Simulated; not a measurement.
# The cost of calculations on Hf31NO64

The system is a supercell of composition Hf31NO64 with a charge of +1 per cell. A run at the HSE06 level (96 atoms, 1×1×1 k mesh) took 26 s, on one NVIDIA H100 GPU and 4 threads of an AMD EPYC 7R13 (Zen 3), building on an earlier run. Every run below took under a minute.

Cell: 96 atoms, edges of 10.589, 11.438 and 10.203 Å, angles of 90°, 90° and 62.4°, 11.41 Å³ per atom. Single points with forces, run with an electronic-structure code. Settings: a 1×1×1 k mesh; no spin polarisation. Each run used one NVIDIA H100 GPU and 4 threads of an AMD EPYC 7R13 (Zen 3).
- PBE (plane waves to 420 eV with PAW (an earlier set); started from an earlier run): 2.3 s; gap 1.58 eV, largest force 0.014 eV/Å
- r²SCAN (plane waves to 500 eV with PAW (an earlier set)): 5.0 s; gap 1.84 eV, largest force 0.630 eV/Å
- HSE06 (plane waves to 420 eV with PAW (an earlier set); started from an earlier run; also populations and analysis of states): 26 s; gap 2.99 eV, largest force 1.704 eV/Å

No ratio to PBE is drawn for r²SCAN or HSE06, since the runs differ in settings. From PBE to HSE06 the gap goes from 1.58 to 2.99 eV.

Times are wall-clock times, each measured once on a host shared with other jobs, which makes it rough. Other jobs may have used the GPU too. The times of the program are those of a development build of December 2026. Gaps lie between the cell's highest filled and lowest empty level on the k mesh. Results belong to these settings; their convergence is not shown here.
